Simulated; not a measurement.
CH3BFNO2 at 11 levels of theory: results, times and hardware

CH3BFNO2 (SMILES NC(=O)B(O)F) has 9 atoms, and is taken here as neutral and with spin multiplicity 1. A run at the CCSD(T)/def2-TZVPP level (228 basis functions) took 2.5 min, on 4 threads of an Arm Neoverse V2. Every run below took under five minutes.

Neighbour distances include: C–O 1.22 Å, B–F 1.32 Å, C–N 1.36 Å, B–O 1.35 Å. Single points, run with an electronic-structure code. Each one ran with 4 threads of an Arm Neoverse V2.

Method     Basis                       Energy (hartree)  Correlation energy (hartree)  HOMO–LUMO gap (eV)  Dipole (D)  Wall time  Notes
BLYP-D4    def2-TZVPP (228 functions)  −370.04935        –                             3.59                –           1.5 s
revPBE-D4  def2-TZVPP (228 functions)  −370.00178        –                             3.59                –           1.6 s
B97M-V     def2-TZVPP (228 functions)  −370.02089        –                             4.28                –           7.5 s
r²SCAN-D4  def2-TZVPP (228 functions)  −369.92186        –                             4.05                4.46        3.8 s      also forces
BHLYP-D4   def2-TZVPP (228 functions)  −369.93111        –                             8.88                –           2.2 s
HSE06-D4   def2-TZVPP (228 functions)  −369.69044        –                             5.38                –           2.4 s
PBE0-D4    def2-TZVPP (228 functions)  −369.70762        –                             6.17                –           2.1 s
B2PLYP     def2-TZVPP (228 functions)  −369.85726        –                             –                   –           4.3 s      6 frozen orbitals
MP2        def2-QZVPP (432 functions)  −369.49346        −1.26286                      –                   –           16 s       6 frozen orbitals
RPA@PBE    def2-TZVPP (228 functions)  −369.92926        −1.78624                      –                   –           4.9 s      6 frozen orbitals
CCSD(T)    def2-TZVPP (228 functions)  −369.43983        −1.22593                      –                   –           2.5 min    6 frozen orbitals

At the same numerical settings on the same kind of machine, B2PLYP/def2-TZVPP took about 2.8 times as long as BLYP-D4/def2-TZVPP, RPA@PBE/def2-TZVPP about 3.3 times and CCSD(T)/def2-TZVPP about 98 times. No ratio to BLYP-D4/def2-TZVPP is drawn for r²SCAN-D4/def2-TZVPP or MP2/def2-QZVPP, since the runs differ in settings.

The CCSD(T)/def2-TZVPP run was launched with:
    dft run in.yaml --threads 4 --pin off --events-out ev --progress --plain --max-ram 10444MiB

Times are wall-clock times, each measured once on a host shared with other jobs, which makes it rough. The program was a development build of December 2026, and later builds may differ in speed. Unless noted, its times include a search for a lower state from other starts. Results belong to these settings; their convergence is not shown here.
